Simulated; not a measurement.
# C2H2OS: results and run times by method

C2H2OS has 6 atoms, and is taken here as neutral and with spin multiplicity 1. A run at the CCSD(T)/def2-TZVPP level (163 basis functions) finished in 33 s, on 2 threads of an Arm Neoverse V2.

Neighbour distances: C–S 1.58 Å, C–O 1.54 Å, C–C 1.29 Å, O–H 0.97 Å. Single points, run with an electronic-structure code. Settings: def2-TZVPP (163 functions). Hardware for each run: 2 threads of an Arm Neoverse V2.

| Method | Energy (hartree) | Correlation energy (hartree) | HOMO–LUMO gap (eV) | Wall time | Notes |
| --- | --- | --- | --- | --- | --- |
| PBE-D4 | −550.39495 | – | – | 1.8 s |  |
| r²SCAN-D4 | −550.62183 | – | – | 3.1 s |  |
| B3LYP-D4 | −550.75460 | – | – | 2.4 s |  |
| PBE0-D4 | −550.41586 | – | 3.25 | 2.0 s |  |
| ωB97M-V | −550.65435 | – | – | 7.0 s |  |
| CCSD(T) | −549.95534 | −0.78067 | – | 33 s | 8 frozen orbitals |

With matching settings and hardware, r²SCAN-D4 took about 1.8 times as long as PBE-D4, ωB97M-V about 3.9 times and CCSD(T) about 18 times.

The CCSD(T) run was launched with `dft run in.yaml --threads 2 --pin off --events-out ev --progress --plain --max-ram 4352MiB`.

Times are wall-clock times, each measured once on a host shared with other jobs, which makes it rough. The program was a development build of December 2026, and later builds may differ in speed. Unless noted, its times include a search for a lower state from other starts. Results belong to these settings; their convergence is not shown here.
